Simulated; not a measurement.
# In8P7F3: results and run times by method

In8P7F3 has 18 atoms, and is taken here as neutral and with spin multiplicity 3, which need not be its ground state. A run at the PBE0-D4/def2-TZVP level (752 basis functions) took 24 s, on one NVIDIA H100 GPU and 2 threads of an AMD EPYC 7R13 (Zen 3).

Neighbour distances: In–In 3.30 to 3.53 Å, In–P 2.49 to 3.05 Å, In–F 2.00 to 2.29 Å, P–P 2.17 to 2.23 Å. Single points, computed with an electronic-structure code. Settings: def2-TZVP (752 functions); unrestricted; no search from other starts; density fitting; core potential. Each one ran with one NVIDIA H100 GPU and 2 threads of an AMD EPYC 7R13 (Zen 3).

| Method | Energy (hartree) | Wall time | Notes |
| --- | --- | --- | --- |
| PBE-D4 | −4209.62015 | 14 s | started from an earlier run |
| PBE0-D4 | −4209.74336 | 24 s |  |

No ratio is drawn from the two times, since the runs differ in settings.

The PBE0-D4 run was launched with `dft run in.yaml --threads 2 --pin off --events-out ev --progress --plain --max-ram 32768MiB --backend cuda --devices 0, --max-vram 18GiB`.

Each time is the wall time of a single run on a host shared with other jobs, which makes it rough. Other jobs may have used the GPU too. The program was a development build of December 2026, and later builds may differ in speed. The results hold for the settings shown, and need not be converged.
